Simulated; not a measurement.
# CAlBCl2 at 3 levels of theory: results, times and hardware

CAlBCl2 (SMILES Cl[C]1=[B][Al]1[Cl]) has 5 atoms, and is taken here as neutral and with spin multiplicity 1. A run at the CCSD(T)/def2-SVP level (82 basis functions) finished in 11 s, on 1 thread of an Intel Xeon at 2.5 GHz (Skylake/Cascade Lake). Every run below took under a minute.

Neighbour distances include: Al–Cl 2.09 Å, C–Cl 1.69 Å, Al–C 2.05 Å, Al–B 1.92 Å. Single points, computed with an electronic-structure code. Hardware for each run: 1 thread of an Intel Xeon at 2.5 GHz (Skylake/Cascade Lake).
- MP2 (def2-TZVPP, 188 functions; 17 frozen orbitals): 15 s; energy −1224.16513 hartree, correlation energy −0.69378 hartree
- CCSD(T) (def2-SVP, 82 functions; 17 frozen orbitals): 11 s; energy −1223.58677 hartree, correlation energy −0.58815 hartree

No ratio is drawn from the two times, since the runs differ in settings.

Another geometry was used too. Neighbour distances include: Al–Cl 2.03 Å, C–Cl 1.70 Å, Al–C 2.21 Å, Al–B 1.92 Å. Single point, computed with an electronic-structure code. Settings: def2-SVP (82 functions); no search from other starts. r²SCAN-D4 took 9.1 s on 1 thread of an Intel Xeon at 2.5 GHz (Skylake/Cascade Lake). Result: energy −1225.20890 hartree.

A busy host probably lengthened the run of r²SCAN-D4.

The CCSD(T)/def2-SVP run was launched with `dft run input.yaml --threads 1 --pin off --max-ram 2610MiB --events-out events.jsonl --progress --plain --runs-dir runs`.

Times are wall-clock times, each measured once on a shared host, where other jobs can slow it. The program was a development build of December 2026, and later builds may differ in speed. Unless noted, its times include a search for a lower state from other starts. Results belong to these settings; their convergence is not shown here.
